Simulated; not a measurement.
# How long does CCSD(T) take for C3H5BrGeN2?

C3H5BrGeN2 (SMILES [GeH3][n]1ccnc1Br) has 12 atoms, and is taken here as neutral and with spin multiplicity 1. A run at the CCSD(T)/def2-SVP level (159 basis functions) finished in 2.9 min, on 2 threads of an Intel Xeon at 2.5 GHz (Skylake/Cascade Lake). Every run below took under five minutes.

Neighbour distances include: C–Br 1.88 Å, Ge–N 1.88 Å, C–N 1.30 to 1.39 Å, C–C 1.38 Å. Single points, computed with an electronic-structure code. Each run used 2 threads of an Intel Xeon at 2.5 GHz (Skylake/Cascade Lake).

| Method | Basis | Energy (hartree) | Correlation energy (hartree) | Wall time | Notes |
| --- | --- | --- | --- | --- | --- |
| MP2 | def2-TZVPP (321 functions) | −4874.67790 | −1.41360 | 53 s | 23 frozen orbitals |
| CCSD(T) | def2-SVP (159 functions) | −4873.68048 | −1.24933 | 2.9 min | 23 frozen orbitals |

No ratio is drawn from the two times, since the runs differ in settings.

Another geometry was used too. Neighbour distances include: C–Br 1.86 Å, Ge–N 1.85 Å, C–N 1.30 to 1.38 Å, C–C 1.36 Å. Single point, computed with an electronic-structure code. Settings: def2-SVP (159 functions); no search from other starts. r²SCAN-D4 took 7.5 s on 2 threads of an Intel Xeon at 2.5 GHz (Skylake/Cascade Lake). Result: energy −4877.10343 hartree, HOMO–LUMO gap 5.16 eV.

The CCSD(T)/def2-SVP run was launched with `dft run input.yaml --threads 2 --pin off --max-ram 5220MiB --events-out events.jsonl --progress --plain --runs-dir runs`.

Each time is the wall time of a single run on a shared host, where other jobs can slow it. The program was a development build of December 2026, and later builds may differ in speed. Unless noted, its times include a search for a lower state from other starts. The results hold for the settings shown, and need not be converged.
